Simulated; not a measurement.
# Timings for BNH6S: BLYP and B3LYP

BNH6S has 9 atoms, and is taken here as neutral and with spin multiplicity 1. A geometry optimisation at the B3LYP-D4/6-31G* level (61 basis functions) took 25 s, on 1 thread of an Arm Neoverse V1. Every run below took under a minute.

Neighbour distances at the start: B–S 1.86 Å, S–H 1.35 Å, N–H 1.02 to 1.04 Å, B–H 1.19 Å. No bond of normal length joins BH3S and NH3, which come within 2.61 Å. Geometry optimisation, computed with an electronic-structure code. Settings: 6-31G* (61 functions). B3LYP-D4 took 25 s on 1 thread of an Arm Neoverse V1. Result: energy −481.44448 hartree, dipole 6.19 D.

Neighbour distances at the start: B–S 1.86 Å, S–H 1.36 Å, N–H 1.03 Å, B–H 1.21 Å. No bond of normal length joins BH3S and NH3, which come within 2.44 Å. Geometry optimisation, computed with an electronic-structure code. Settings: def2-SVP (76 functions). BLYP-D4 took 5.9 s on 2 threads of an Arm Neoverse V2. Result: energy −481.17605 hartree, dipole 1.13 D.

The B3LYP-D4/6-31G* run was launched with `dft run input.yaml --threads 1 --pin off --max-ram 2048MiB --backend cpu --events-out ev --progress --plain --runs-dir out`.

Each time is the wall time of a single run on a host shared with other jobs, which makes it rough. The program was a development build of December 2026, and later builds may differ in speed. Unless noted, its times include a search for a lower state from other starts. The results hold for the settings shown, and need not be converged.
